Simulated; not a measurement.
The cost of calculations on ZrH3O3I

ZrH3O3I has 8 atoms, and is taken here as neutral and with spin multiplicity 1. A run at the CCSD(T)/def2-SVP level (114 basis functions) finished in 59 s, on 2 threads of an Intel Xeon at 2.5 GHz (Skylake/Cascade Lake). Every run below took under a minute.

Neighbour distances include: Zr–I 2.76 Å, Zr–O 1.89 to 2.28 Å, O–O 1.45 Å, Zr–H 1.85 Å. Single points, computed with an electronic-structure code. Settings: core potential. Each one ran with 2 threads of an Intel Xeon at 2.5 GHz (Skylake/Cascade Lake).

Method   Basis                       Energy (hartree)  Correlation energy (hartree)  HOMO–LUMO gap (eV)  Dipole (D)  Wall time  Notes
PBE0     def2-TZVPD (246 functions)  −572.19653        –                             5.94                1.97        31 s       also forces
MP2      def2-TZVPP (241 functions)  −571.29842        −1.57328                      –                   –           21 s       7 frozen orbitals
CCSD(T)  def2-SVP (114 functions)    −570.39914        −0.98583                      –                   –           59 s       7 frozen orbitals

No ratio to PBE0/def2-TZVPD is drawn for MP2/def2-TZVPP or CCSD(T)/def2-SVP, since the runs differ in settings.

Another geometry was used too. Neighbour distances include: Zr–I 2.82 Å, Zr–O 1.87 to 2.26 Å, O–O 1.45 Å, Zr–H 1.76 Å. Single point, run with an electronic-structure code. Settings: def2-SVP (114 functions); no search from other starts; core potential. r²SCAN-D4 took 6.0 s on 2 threads of an Intel Xeon at 2.5 GHz (Skylake/Cascade Lake). Result: energy −572.14757 hartree.

The CCSD(T)/def2-SVP run was launched with:
    dft run input.yaml --threads 2 --pin off --max-ram 4350MiB --events-out events.jsonl --progress --plain --runs-dir runs

Times are wall-clock times, each measured once on a host shared with other jobs, which makes it rough. The times of the program are those of a development build of December 2026. Unless noted, its times include a search for a lower state from other starts. Results belong to these settings; their convergence is not shown here.
